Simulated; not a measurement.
# CH3AlClFGe at 4 levels of theory: results, times and hardware

CH3AlClFGe has 8 atoms, and is taken here as neutral and with spin multiplicity 1. A run at the CCSD(T)/def2-SVP level (111 basis functions) finished in 12 s, on 2 threads of an Intel Xeon Platinum 8259CL (Cascade Lake). Every run below took under a minute.

Neighbour distances include: Al–Ge 2.87 Å, Ge–F 1.97 Å, Ge–C 1.91 Å, Al–Cl 2.13 Å. Single points, run with an electronic-structure code. Each run used 2 threads of an Intel Xeon Platinum 8259CL (Cascade Lake).

| Method | Basis | Energy (hartree) | Correlation energy (hartree) | HOMO–LUMO gap (eV) | Dipole (D) | Wall time | Notes |
| --- | --- | --- | --- | --- | --- | --- | --- |
| PBE0 | def2-TZVPD (247 functions) | −2918.91706 | – | 4.06 | 4.98 | 13 s | also forces |
| MP2 | def2-TZVPP (236 functions) | −2916.95931 | −0.91825 | – | – | 8.1 s | 21 frozen orbitals |
| CCSD(T) | def2-SVP (111 functions) | −2916.14820 | −0.78135 | – | – | 12 s | 21 frozen orbitals |

No ratio to PBE0/def2-TZVPD is drawn for MP2/def2-TZVPP or CCSD(T)/def2-SVP, since the runs differ in settings.

Another geometry was used too. Neighbour distances include: Al–Ge 2.86 Å, Ge–F 2.21 Å, Ge–C 1.92 Å, Al–Cl 2.03 Å. Single point, run with an electronic-structure code. Settings: def2-SVP (111 functions); no search from other starts. r²SCAN-D4 took 2.2 s on 2 threads of an Intel Xeon Platinum 8259CL (Cascade Lake). Result: energy −2918.78132 hartree, HOMO–LUMO gap 2.33 eV.

The CCSD(T)/def2-SVP run was launched with `dft run input.yaml --threads 2 --pin off --max-ram 4350MiB --events-out events.jsonl --progress --plain --runs-dir runs`.

Each time is the wall time of a single run on a host shared with other jobs, which makes it rough. The program was a development build of December 2026, and later builds may differ in speed. Unless noted, its times include a search for a lower state from other starts. The results hold for the settings shown, and need not be converged.
